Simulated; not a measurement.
# Nb2C62: results and run times by method

The system is a supercell of composition Nb2C62. A run at the HSE06 level (64 atoms, 1×1×1 shifted k mesh) finished in 13 s, on one NVIDIA H100 GPU and 4 threads of an AMD EPYC 7R13 (Zen 3).

Cell: 64 atoms, edges of 7.108 Å, angles of 90°, 5.61 Å³ per atom. Single point with forces, populations and analysis of states, run with an electronic-structure code. Settings: plane waves to 420 eV with PAW; a 1×1×1 shifted k mesh; no spin polarisation; symmetry off. HSE06 took 13 s on one NVIDIA H100 GPU and 4 threads of an AMD EPYC 7R13 (Zen 3). Result: largest force 0.406 eV/Å.

At one k point in this cell, the results of HSE06 may be off.

Starting cell: 64 atoms, edges of 7.108 Å, angles of 90°, 5.61 Å³ per atom. Its atoms' positions may differ from those above. Relaxation of the atoms, run with an electronic-structure code. Further output: populations and fields on a grid. Settings: plane waves to 420 eV with PAW; a 1×1×1 shifted k mesh; no spin polarisation; symmetry off. PBEsol took 16 s on one NVIDIA H100 GPU and 4 threads of an AMD EPYC 7R13 (Zen 3). Result: gap 0.14 eV.

The HSE06 run was launched with `dft run in.yaml --threads 4 --pin off --max-ram 38950MiB --runs-dir r --events-out ev --progress --plain --backend cuda --devices 0, --max-vram 37GiB`.

Each time is the wall time of a single run on a host shared with other jobs, which makes it rough. Other jobs may have used the GPU too. The program was a development build of December 2026, and later builds may differ in speed. Gaps lie between the cell's highest filled and lowest empty level on the k mesh. The 1×1×1 mesh is coarse, and a denser one would cost more. Results belong to these settings; their convergence is not shown here.
